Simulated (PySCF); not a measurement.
How long does PBE0 take for BeH3Cl?

BeH3Cl has 5 atoms, and is taken here as neutral and with spin multiplicity 1. An NMR calculation at the PBE0/pcSseg-3 level (215 basis functions) took 11 s in PySCF, on 1 thread of an Arm Neoverse V2.

Neighbour distances: Be–Cl 2.33 Å, Cl–H 1.28 Å, Be–H 1.35 Å. TDDFT calculation with polarisability, computed with PySCF 2.14.0 (with in-house routines). Settings: def2-TZVPD (95 functions); density fitting. CAM-B3LYP (6 singlets and 2 triplets) took 3.2 s on 1 thread of an Arm Neoverse V2. Result: lowest singlet excitation 6.11 eV, HOMO–LUMO gap 9.44 eV.

The geometry is the same as above. NMR calculation with field gradients, run with PySCF 2.14.0 (with in-house routines). Settings: pcSseg-3 (215 functions); density fitting. PBE0 took 11 s on 1 thread of an Arm Neoverse V2. Result: mean H shielding 27.84 ppm, HOMO–LUMO gap 7.23 eV.

Times are wall-clock times, each measured once on a host shared with other jobs, which makes it rough. The results hold for the settings shown, and need not be converged.
